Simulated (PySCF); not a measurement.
# Timings for C8H14O2: OPBE and PBE0

C8H14O2 (SMILES COC1C2CCC1(OC)C2) has 24 atoms, and is taken here as neutral and with spin multiplicity 1. An NMR calculation at the PBE0/pcSseg-1 level (240 basis functions) finished in 55 s in PySCF, on 1 thread of an Arm Neoverse V1. Every run below took under a minute.

Neighbour distances: C–O 1.39 to 1.41 Å, C–C 1.53 to 1.55 Å, C–H 1.08 to 1.10 Å. NMR calculation, run with PySCF 2.14.0 (with in-house routines). Settings: pcSseg-1 (240 functions); density fitting. PBE0 took 55 s on 1 thread of an Arm Neoverse V1. Result: mean C shielding 135.0 ppm, mean H shielding 29.11 ppm, HOMO–LUMO gap 8.18 eV.

Another geometry was used too. Neighbour distances: C–O 1.39 to 1.42 Å, C–C 1.53 to 1.56 Å, C–H 1.09 to 1.10 Å. NMR calculation, computed with PySCF 2.14.0 (with in-house routines). Settings: 6-31G* (168 functions); density fitting. OPBE took 54 s on 1 thread of an Arm Neoverse V1. Result: mean C shielding 143.8 ppm, mean H shielding 29.51 ppm, HOMO–LUMO gap 6.58 eV.

Times are wall-clock times, each measured once on a host shared with other jobs, which makes it rough. The results hold for the settings shown, and need not be converged.
